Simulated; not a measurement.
C5H5N at 3 levels of theory: results, times and hardware

C5H5N (SMILES C#CC(N)C#C) has 11 atoms, and is taken here as neutral and with spin multiplicity 1. A run at the CCSD(T)/def2-SVP level (109 basis functions) finished in 20 s, on 2 threads of an Intel Xeon at 2.5 GHz (Skylake/Cascade Lake).

Neighbour distances: C–N 1.47 Å, C–C 1.22 to 1.48 Å, N–H 1.03 Å, C–H 1.08 to 1.12 Å. Single points, run with an electronic-structure code. Hardware for each run: 2 threads of an Intel Xeon at 2.5 GHz (Skylake/Cascade Lake).

Method   Basis                       Energy (hartree)  Correlation energy (hartree)  Wall time  Notes
MP2      def2-TZVPP (256 functions)  −247.62270        −0.98391                      18 s       6 frozen orbitals
CCSD(T)  def2-SVP (109 functions)    −247.24347        −0.88374                      20 s       6 frozen orbitals

No ratio is drawn from the two times, since the runs differ in settings.

Another geometry was used too. Neighbour distances: C–N 1.46 Å, C–C 1.20 to 1.47 Å, N–H 1.01 Å, C–H 1.05 to 1.10 Å. Single point, run with an electronic-structure code. Settings: def2-SVP (109 functions); no search from other starts. r²SCAN-D4 took 2.9 s on 2 threads of an Intel Xeon at 2.5 GHz (Skylake/Cascade Lake). Result: energy −247.78839 hartree, HOMO–LUMO gap 5.72 eV.

The CCSD(T)/def2-SVP run was launched with:
    dft run input.yaml --threads 2 --pin off --max-ram 5220MiB --events-out events.jsonl --progress --plain --runs-dir runs

Times are wall-clock times, each measured once on a host shared with other jobs, which makes it rough. The times of the program are those of a development build of December 2026. Unless noted, its times include a search for a lower state from other starts. Results belong to these settings; their convergence is not shown here.
